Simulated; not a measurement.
What LDA and CCSD(T) cost for InGaGeH6

InGaGeH6 (SMILES [GeH3][GaH][InH2]) has 9 atoms, and is taken here as neutral and with spin multiplicity 1. A run at the CCSD(T)/def2-TZVPP level (230 basis functions) needed 2.7 min, on 4 threads of an Arm Neoverse V2. Every run below took under five minutes.

Neighbour distances include: In–Ga 2.61 Å, Ga–Ge 2.46 Å, In–H 1.73 Å, Ge–H 1.54 Å. Single points, computed with an electronic-structure code. Settings: core potential. Each run used 4 threads of an Arm Neoverse V2.

Method     Basis                       Energy (hartree)  Correlation energy (hartree)  HOMO–LUMO gap (eV)  Dipole (D)  Wall time  Notes
LDA        def2-TZVPP (230 functions)  −4189.01062       –                             2.69                –           1.1 s
revPBE-D4  def2-TZVPP (230 functions)  −4195.33975       –                             2.82                –           1.9 s
B97M-V     def2-TZVPP (230 functions)  −4194.82533       –                             3.00                –           7.0 s
r²SCAN-D4  def2-TZVPP (230 functions)  −4195.62367       –                             3.15                0.38        4.4 s      also forces
HSE06-D4   def2-TZVPP (230 functions)  −4195.05679       –                             3.67                –           3.4 s
LC-ωPBE    def2-TZVPP (230 functions)  −4195.08416       –                             8.82                –           2.5 s
PBE0-D4    def2-TZVPP (230 functions)  −4195.05947       –                             4.42                –           3.2 s
PBE-QIDH   def2-TZVPP (230 functions)  −4194.18151       –                             –                   –           5.5 s      22 frozen orbitals
MP2        def2-QZVPP (440 functions)  −4192.86601       −1.48657                      –                   –           19 s       22 frozen orbitals
RPA@PBE    def2-TZVPP (230 functions)  −4192.46188       −1.24734                      –                   –           4.8 s      22 frozen orbitals
CCSD(T)    def2-TZVPP (230 functions)  −4192.13304       −0.83723                      –                   –           2.7 min    22 frozen orbitals

At the same numerical settings on the same kind of machine, PBE-QIDH/def2-TZVPP took about 4.8 times as long as LDA/def2-TZVPP, RPA@PBE/def2-TZVPP about 4.1 times and CCSD(T)/def2-TZVPP about 140 times. No ratio to LDA/def2-TZVPP is drawn for r²SCAN-D4/def2-TZVPP or MP2/def2-QZVPP, since the runs differ in settings.

The CCSD(T)/def2-TZVPP run was launched with:
    dft run in.yaml --threads 4 --pin off --events-out ev --progress --plain --max-ram 10444MiB

Times are wall-clock times, each measured once on a host shared with other jobs, which makes it rough. The times of the program are those of a development build of December 2026. Unless noted, its times include a search for a lower state from other starts. Results belong to these settings; their convergence is not shown here.
